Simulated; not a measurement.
# Timings for C4H6SSe: HF and r²SCAN

C4H6SSe (SMILES C1=C[Se]CCS1) has 12 atoms, and is taken here as neutral and with spin multiplicity 1. A run at the r²SCAN-D4/def2-SVP level (136 basis functions) took 2.1 s, on 4 threads of an Arm Neoverse V1. Every run below took under ten seconds.

Neighbour distances: C–Se 1.89 to 1.97 Å, C–S 1.75 to 1.82 Å, C–C 1.33 to 1.51 Å, C–H 1.08 to 1.09 Å. Single points, run with an electronic-structure code. Hardware for each run: 4 threads of an Arm Neoverse V1.

| Method | Basis | Energy (hartree) | Wall time | Notes |
| --- | --- | --- | --- | --- |
| r²SCAN-D4 | def2-SVP (136 functions) | −2955.10141 | 2.1 s | no search from other starts |
| HF | STO-3G (53 functions) | −2919.83798 | 0.24 s |  |

No ratio is drawn from the two times, since the runs differ in settings.

The r²SCAN-D4/def2-SVP run was launched with `dft run input.yaml --threads 4 --pin off --max-ram 7830MiB --events-out events.jsonl --progress --plain --runs-dir runs`.

Each time is the wall time of a single run on a host shared with other jobs, which makes it rough. The program was a development build of December 2026, and later builds may differ in speed. Unless noted, its times include a search for a lower state from other starts. The results hold for the settings shown, and need not be converged.
